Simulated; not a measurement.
# The cost of calculations on TaSi10O24

The system is a supercell of composition TaSi10O24 with a charge of −3 per cell. A run at the HSE06 level (35 atoms, 1×1×1 shifted k mesh) finished in 16 s, on 8 threads of an Intel Xeon 6975P-C (Granite Rapids). Every run below took under a minute.

Cell: 35 atoms, edges of 7.454, 7.454 and 10.042 Å, angles of 70.3°, 70.3° and 71.4°, 13.75 Å³ per atom. Single points with forces, run with an electronic-structure code. Settings: no spin polarisation. Hardware for each run: 8 threads of an Intel Xeon 6975P-C (Granite Rapids).
- PBE (plane waves to 420 eV with PAW (an earlier set); 2×2×2 shifted mesh): 3.1 s; gap 2.90 eV, largest force 0.033 eV/Å
- r²SCAN (plane waves to 500 eV with PAW (an earlier set); 1×1×1 shifted mesh): 2.4 s; gap 3.28 eV, largest force 0.654 eV/Å
- HSE06 (plane waves to 420 eV with PAW (an earlier set); 1×1×1 shifted mesh): 16 s; gap 4.49 eV, largest force 1.177 eV/Å

No ratio to PBE is drawn for r²SCAN or HSE06, since the runs differ in settings.

The HSE06 run was launched with `dft run input.yaml --threads 8 --pin off --max-ram 18841MiB --backend cpu --events-out ev --progress --plain --runs-dir out`.

Each time is the wall time of a single run on a shared host, where other jobs can slow it. The program was a development build of December 2026, and later builds may differ in speed. Gaps lie between the cell's highest filled and lowest empty level on the k mesh. The 1×1×1 mesh is coarse, and a denser one would cost more. The results hold for the settings shown, and need not be converged.
